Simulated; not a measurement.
# The cost of calculations on TlSb

The system is a crystal of composition TlSb. A run at the HSE06 level (4 atoms, 6×6×2 k mesh) took 77 s, on 4 threads of an Arm Neoverse N1. Every run below took under five minutes.

Cell: 4 atoms, space group P6_3mc, edges of 4.745, 4.745 and 7.726 Å, angles of 90°, 90° and 120°, 37.65 Å³ per atom. Single points with forces and stress, run with an electronic-structure code. Settings: no spin polarisation.

| Method | Basis | k mesh | Gap (eV) | Pressure (GPa) | Largest force (eV/Å) | Wall time | Hardware | Notes |
| --- | --- | --- | --- | --- | --- | --- | --- | --- |
| PBE | PAW, 420 eV | 6×6×2 | 0.04 | 1.3 | 0.037 | 3.1 s | 4 threads, Arm Neoverse N1 |  |
| r²SCAN | PAW, 500 eV | 6×6×4 | none | 0.0 | 0.003 | 14 s | 2 threads, Intel Xeon Platinum 8259CL (Cascade Lake) | also bands on a path |
| HSE06 | PAW, 420 eV | 6×6×2 | 0.06 | −0.4 | 0.052 | 77 s | 4 threads, Arm Neoverse N1 |  |

With matching settings and hardware, HSE06 took about 25 times as long as PBE. No ratio to PBE is drawn for r²SCAN, since the runs differ in hardware and settings.

The starting cell is the same as above. Relaxation of cell and atoms, computed with an electronic-structure code. Settings: plane waves to 420 eV with PAW; a 6×6×2 k mesh; no spin polarisation. HSE06 took 4.3 min on 2 threads of an Arm Neoverse V2. Result: relaxed volume 37.18 Å³/atom, gap 0.11 eV.

Starting cell: 4 atoms, space group P6_3mc, edges of 4.813, 4.813 and 7.829 Å, angles of 90°, 90° and 120°, 39.27 Å³ per atom. Relaxations of cell and atoms, run with an electronic-structure code. Settings: a 6×6×4 k mesh; no spin polarisation. Each run used 2 threads of an Arm Neoverse V2.

| Method | Basis | Relaxed volume (Å³/atom) | Gap (eV) | Wall time | Notes |
| --- | --- | --- | --- | --- | --- |
| PBEsol | PAW, 420 eV | 36.80 | none | 18 s | also fields on a grid |
| r²SCAN | PAW, 500 eV | 37.65 | none | 30 s |  |

No ratio is drawn from the two times, since the runs differ in settings.

The HSE06 (single point) run was launched with `dft run input.yaml --threads 4 --pin off --max-ram 3686MiB --backend cpu --events-out ev --progress --plain --runs-dir out`.

Each time is the wall time of a single run on a shared host, where other jobs can slow it. The program was a development build of December 2026, and later builds may differ in speed. Gaps are read on the k mesh, which can miss the band edges. Results belong to these settings; their convergence is not shown here.
